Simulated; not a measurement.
Timings for C22H13BN4OS: PBE, PBE0 and more

C22H13BN4OS has 42 atoms, and is taken here with a charge of +1 and with spin multiplicity 2. A run at the PBE0-D4/def2-TZVP level (983 basis functions) took 36 s, on one NVIDIA H100 GPU and 2 threads of an AMD EPYC 7R13 (Zen 3). Every run below took under a minute.

Neighbour distances include: C–S 1.78 to 1.81 Å, C–O 1.37 Å, C–N 1.17 Å, C–C 1.40 to 1.41 Å. No bond of normal length joins C4BN4 and C18H13OS, which come within 2.20 Å. Single points, computed with an electronic-structure code. Settings: def2-TZVP (983 functions); unrestricted; no search from other starts; density fitting. Each one ran with one NVIDIA H100 GPU and 2 threads of an AMD EPYC 7R13 (Zen 3).

Method      Energy (hartree)  Wall time  Notes
PBE-D4      −1561.98847       49 s       started from an earlier run
PBE0-D4     −1562.04201       36 s
r²SCAN0-D4  −1562.68095       40 s       started from an earlier run

No ratio to PBE-D4 is drawn for PBE0-D4 or r²SCAN0-D4, because of different settings or a start from an earlier run. A busy host probably lengthened the runs of PBE-D4 and PBE0-D4.

The PBE0-D4 run was launched with:
    dft run in.yaml --threads 2 --pin off --events-out ev --progress --plain --max-ram 32768MiB --backend cuda --devices 0, --max-vram 18GiB

Each time is the wall time of a single run on a shared host, where other jobs can slow it. Other jobs may have used the GPU too. The times of the program are those of a development build of December 2026. Results belong to these settings; their convergence is not shown here.
